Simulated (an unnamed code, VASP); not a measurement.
# PtAl2 at 2 levels of theory: results, times and hardware

The system is a crystal of composition PtAl2. A relaxation of cell and atoms at the r²SCAN level (6 atoms, 6×6×6 k mesh) finished in 55 s in the unnamed code, on 1 thread of an Arm Neoverse V2.

Starting cell: 6 atoms, space group I4/mcm, edges of 5.218 Å, angles of 104.3°, 104.3° and 120.4°, 17.72 Å³ per atom. Relaxation of cell and atoms, run with the unnamed code. Settings: plane waves to 500 eV with PAW; a 6×6×6 k mesh; no spin polarisation. r²SCAN took 55 s on 1 thread of an Arm Neoverse V2. Result: relaxed volume 16.03 Å³/atom, no gap.

Starting cell: 6 atoms, space group I4/mcm, edges of 5.160 Å, angles of 104.3°, 104.3° and 120.4°, 17.13 Å³ per atom. Relaxation of cell and atoms, run with VASP 6.6.1. Settings: plane waves to 600 eV with PAW (Al, Pt); a 10×10×10 k mesh; no spin polarisation; PBEsol. Result: relaxed volume 16.01 Å³/atom, no gap.

The r²SCAN run was launched with `dft run input.yaml --threads 1 --pin off --max-ram 2560MiB --backend cpu --events-out ev --progress --plain --runs-dir out`.

Each time is the wall time of a single run on a shared host, where other jobs can slow it. The times of the unnamed code are those of a development build of December 2026. Results belong to these settings; their convergence is not shown here.
